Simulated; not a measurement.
C2H4BF3O at 2 levels of theory: results, times and hardware

C2H4BF3O (SMILES OB(F)C(F)CF) has 11 atoms, and is taken here as neutral and with spin multiplicity 1. A run at the r²SCAN-D4/def2-SVP level (118 basis functions) finished in 2.0 s, on 2 threads of an Arm Neoverse V2. Every run below took under ten seconds.

Neighbour distances include: C–F 1.37 to 1.39 Å, B–F 1.33 Å, B–O 1.32 Å, C–C 1.53 Å. Single points, computed with an electronic-structure code. Each run used 2 threads of an Arm Neoverse V2.

Method     Basis                     Energy (hartree)  HOMO–LUMO gap (eV)  Wall time  Notes
r²SCAN-D4  def2-SVP (118 functions)  −477.73648        7.70                2.0 s      no search from other starts
HF         STO-3G (39 functions)     −469.57428        –                   0.18 s

No cost ratio is given, since the runs differ in settings.

The r²SCAN-D4/def2-SVP run was launched with:
    dft run input.yaml --threads 2 --pin off --max-ram 5220MiB --events-out events.jsonl --progress --plain --runs-dir runs

Each time is the wall time of a single run on a host shared with other jobs, which makes it rough. The times of the program are those of a development build of December 2026. Unless noted, its times include a search for a lower state from other starts. The results hold for the settings shown, and need not be converged.
